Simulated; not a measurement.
# Si2H4I at 2 levels of theory: results, times and hardware

Si2H4I (SMILES [SiH3][SiH+]I) has 7 atoms, and is taken here with a charge of +1 and with spin multiplicity 1. A geometry optimisation at the B3LYP-D4/def2-SVP level (82 basis functions) took 38 s, on 1 thread of an Intel Xeon at 2.7 GHz. Every run below took under a minute.

Neighbour distances at the start: Si–I 2.44 Å, Si–Si 2.41 Å, Si–H 1.46 to 1.47 Å. Geometry optimisations, computed with an electronic-structure code. Settings: def2-SVP (82 functions); core potential.
- PBE-D4 (unrestricted): 14 s on 2 threads of an Intel Xeon Platinum 8259CL (Cascade Lake); energy −878.31152 hartree
- B3LYP-D4: 38 s on 1 thread of an Intel Xeon at 2.7 GHz; energy −878.76968 hartree

No ratio is drawn from the two times, since the runs differ in hardware and settings.

The B3LYP-D4 run was launched with `dft run input.yaml --threads 1 --pin off --max-ram 2048MiB --backend cpu --events-out ev --progress --plain --runs-dir out`.

Times are wall-clock times, each measured once on a host shared with other jobs, which makes it rough. The times of the program are those of a development build of December 2026. Unless noted, its times include a search for a lower state from other starts. The results hold for the settings shown, and need not be converged.
